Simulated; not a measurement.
# How long does r²SCAN take for InGeSiH3?

InGeSiH3 has 6 atoms, and is taken here as neutral and with spin multiplicity 1. A run at the r²SCAN-D4/def2-SVP level (91 basis functions) needed 1.9 s, on 2 threads of an Intel Xeon Platinum 8259CL (Cascade Lake). Every run below took under ten seconds.

Neighbour distances: In–Si 2.87 Å, Ge–Si 2.42 Å, Si–H 1.51 Å. No bond of normal length joins InGeSiH, H and H, which come within 1.96 Å. Single points, run with an electronic-structure code. Hardware for each run: 2 threads of an Intel Xeon Platinum 8259CL (Cascade Lake).
- r²SCAN-D4 (def2-SVP, 91 functions; no search from other starts; core potential): 1.9 s; energy −2558.03410 hartree, HOMO–LUMO gap 1.19 eV
- HF (STO-3G, 57 functions): 0.89 s; energy −8021.73644 hartree

No ratio is drawn from the two times, since the runs differ in settings.

The r²SCAN-D4/def2-SVP run was launched with `dft run input.yaml --threads 2 --pin off --max-ram 4350MiB --events-out events.jsonl --progress --plain --runs-dir runs`.

Times are wall-clock times, each measured once on a shared host, where other jobs can slow it. The times of the program are those of a development build of December 2026. Unless noted, its times include a search for a lower state from other starts. The results hold for the settings shown, and need not be converged.
